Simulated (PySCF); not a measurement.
How long does B3LYP take for C2H4NOS?

C2H4NOS has 9 atoms, and is taken here with a charge of −1 and with spin multiplicity 1. A TDDFT calculation at the B3LYP/def2-SVPD level (142 basis functions) needed 15 s in PySCF, on 1 thread of an Intel Xeon Platinum 8259CL (Cascade Lake). Every run below took under a minute.

Neighbour distances include: C–S 1.74 Å, C–O 1.22 Å, C–N 1.31 Å, C–C 1.57 Å. TDDFT calculation with polarisability, computed with PySCF 2.14.0 (with in-house routines). Settings: def2-SVPD (142 functions); density fitting. B3LYP (5 singlets and 2 triplets) took 15 s on 1 thread of an Intel Xeon Platinum 8259CL (Cascade Lake). Result: lowest singlet excitation 4.04 eV, HOMO–LUMO gap 4.92 eV.

The geometry is the same as above. NMR calculation with field gradients, run with PySCF 2.14.0 (with in-house routines). Settings: pcSseg-1 (112 functions); density fitting. PBE0 took 18 s on 1 thread of an Intel Xeon Platinum 8259CL (Cascade Lake). Result: mean C shielding 76.9 ppm, mean H shielding 23.69 ppm, HOMO–LUMO gap 5.99 eV.

Times are wall-clock times, each measured once on a shared host, where other jobs can slow it. Results belong to these settings; their convergence is not shown here.
